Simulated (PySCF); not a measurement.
RaN3H9: results and run times by method

RaN3H9 has 13 atoms, and is taken here with a charge of +2 and with spin multiplicity 1. A run at the TPSSh level (127 basis functions) needed 13 s in PySCF, on 2 threads of an Arm Neoverse V1, building on an earlier run.

Neighbour distances: Ra–N 2.94 Å, N–H 1.03 Å. Single points with forces, run with PySCF 2.14.0. Settings: Ra CRENBL with ECP78, N def2-SVP, H def2-SVP (127 functions); density fitting; started from an earlier run. Hardware for each run: 2 threads of an Arm Neoverse V1.

Method  Energy (hartree)  HOMO–LUMO gap (eV)  Wall time
BP86    −193.27825        6.04                7.4 s
HF      −191.86658        13.97               3.3 s
TPSSh   −193.23885        7.01                13 s
ωB97X   −193.19081        12.41               9.5 s

No ratio to BP86 is drawn for TPSSh or ωB97X, because of a start from an earlier run.

The TPSSh run was launched with:
    OMP_NUM_THREADS=2 python run.py

Each time is the wall time of a single run on a host shared with other jobs, which makes it rough. The results hold for the settings shown, and need not be converged.
